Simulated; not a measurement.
# How long does r²SCAN take for C6H6O?

C6H6O (SMILES CC1C=CC1=C=O) has 13 atoms, and is taken here as neutral and with spin multiplicity 1. A run at the r²SCAN-D4/def2-SVP level (128 basis functions) took 5.1 s, on 2 threads of an Arm Neoverse N1. Every run below took under ten seconds.

Neighbour distances: C–O 1.17 Å, C–C 1.29 to 1.55 Å, C–H 1.07 to 1.09 Å. Single points, run with an electronic-structure code. Hardware for each run: 2 threads of an Arm Neoverse N1.

| Method | Basis | Energy (hartree) | HOMO–LUMO gap (eV) | Wall time | Notes |
| --- | --- | --- | --- | --- | --- |
| r²SCAN-D4 | def2-SVP (128 functions) | −306.97592 | 3.14 | 5.1 s | no search from other starts |
| HF | STO-3G (41 functions) | −301.62488 | – | 0.40 s |  |

No ratio is drawn from the two times, since the runs differ in settings.

The r²SCAN-D4/def2-SVP run was launched with `dft run input.yaml --threads 2 --pin off --max-ram 5220MiB --events-out events.jsonl --progress --plain --runs-dir runs`.

Each time is the wall time of a single run on a shared host, where other jobs can slow it. The times of the program are those of a development build of December 2026. Unless noted, its times include a search for a lower state from other starts. Results belong to these settings; their convergence is not shown here.
